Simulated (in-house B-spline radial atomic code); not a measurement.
[The picture that belongs here is missing.]

The Np⁷¹⁺ ion in the configuration [Ar] 3d3 7p1 (3d5/2: 3, 7p3/2: 1). Computed with an in-house B-spline radial code: Dirac-Hartree-Fock, average of configuration, Fermi nucleus, basis-set limit.

The plot shows the electron density ρ(r) on a logarithmic scale.

**What does the plot show?**

The density falls from 4.6×10⁶ electrons/bohr³ at the inner end (r = 0.00021 bohr) to 0.001 at r = 1.63 bohr, a common measure of the size of an atom or ion. The highest occupied orbital, 7p3/2 (⟨r⟩ = 0.937 bohr, −1544 eV), is also the most diffuse and sets the fall-off far out: over the last part drawn ln ρ falls by 12 per bohr, against 2√(−2ε) = 21 for the pure exponential. The steps in the slope mark the shells; the radial density has its minima at 0.018 and 0.085 bohr.

Timing: the run behind this took 0.36 s of wall time on one thread (processor not recorded).
